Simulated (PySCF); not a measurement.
C4H13BN: results and run times by method

C4H13BN (SMILES C[NH2+]CB(C)C) has 19 atoms, and is taken here with a charge of +1 and with spin multiplicity 1. An NMR calculation at the PBE0/pcSseg-1 level (167 basis functions) took 19 s in PySCF, on 1 thread of an Arm Neoverse V1.

Neighbour distances: C–N 1.47 to 1.49 Å, B–C 1.56 to 1.60 Å, N–H 1.03 Å, C–H 1.09 Å. NMR calculations, run with PySCF 2.14.0 (with in-house routines). Settings: density fitting. Hardware for each run: 1 thread of an Arm Neoverse V1.

Method  Basis                     Mean C shielding (ppm)  Mean H shielding (ppm)  HOMO–LUMO gap (eV)  Wall time  Notes
PBE     6-31G (80 functions)      167.9                   30.09                   5.94                12 s
PBE0    pcSseg-1 (167 functions)  157.0                   29.06                   8.25                19 s       also field gradients

No cost ratio is given, since the runs differ in settings.

Times are wall-clock times, each measured once on a shared host, where other jobs can slow it. The results hold for the settings shown, and need not be converged.
